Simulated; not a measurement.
# What r²SCAN and PBE0 cost for CH9ClO2Si3

CH9ClO2Si3 has 16 atoms, and is taken here as neutral and with spin multiplicity 1. A geometry optimisation at the PBE0/STO-3G level (60 basis functions) finished in 69 s, on 1 thread of an AMD EPYC 9R45 (Zen 5).

Neighbour distances at the start include: Si–Cl 2.13 Å, Si–O 1.68 Å, Si–C 1.87 Å, Si–H 1.46 Å. Geometry optimisation, computed with an electronic-structure code. Settings: STO-3G (60 functions). PBE0 took 69 s on 1 thread of an AMD EPYC 9R45 (Zen 5). Result: energy −1504.49895 hartree, dipole 2.92 D.

Neighbour distances at the start include: Si–Cl 2.13 Å, Si–O 1.68 Å, Si–C 1.87 Å, Si–H 1.46 Å. Geometry optimisation, computed with an electronic-structure code. Settings: STO-3G (60 functions). r²SCAN-D4 took 93 s on 1 thread of an Intel Xeon Platinum 8375C (Ice Lake). Result: energy −1505.03865 hartree, dipole 2.93 D.

The PBE0 run was launched with `dft run input.yaml --threads 1 --pin off --max-ram 2048MiB --backend cpu --events-out ev --progress --plain --runs-dir out`.

Times are wall-clock times, each measured once on a shared host, where other jobs can slow it. The program was a development build of December 2026, and later builds may differ in speed. Unless noted, its times include a search for a lower state from other starts. Results belong to these settings; their convergence is not shown here.
